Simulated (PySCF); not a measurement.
# EuH2S2: results and run times by method

EuH2S2 has 5 atoms, and is taken here as neutral and with spin multiplicity 1. A run at the M06-L level (77 basis functions) needed 3.4 s in PySCF, on 2 threads of an Arm Neoverse V2, building on an earlier run.

Neighbour distances: Eu–S 2.75 Å, S–H 1.36 Å. Single points with forces, run with PySCF 2.14.0. Settings: Eu lcecp-0-SVP with ECP53, S def2-SVP, H def2-SVP (77 functions); density fitting; 7 f electrons in the core, outside the multiplicity; started from an earlier run. Hardware for each run: 2 threads of an Arm Neoverse V2.

| Method | Energy (hartree) | HOMO–LUMO gap (eV) | Dipole (D) | Wall time |
| --- | --- | --- | --- | --- |
| revPBE | −826.69050 | 2.37 | 7.66 | 2.5 s |
| M06-L | −826.81708 | 3.11 | 8.46 | 3.4 s |

No ratio is drawn from the two times, because of a start from an earlier run.

The M06-L run was launched with `OMP_NUM_THREADS=2 python run.py`.

Each time is the wall time of a single run on a shared host, where other jobs can slow it. The results hold for the settings shown, and need not be converged.
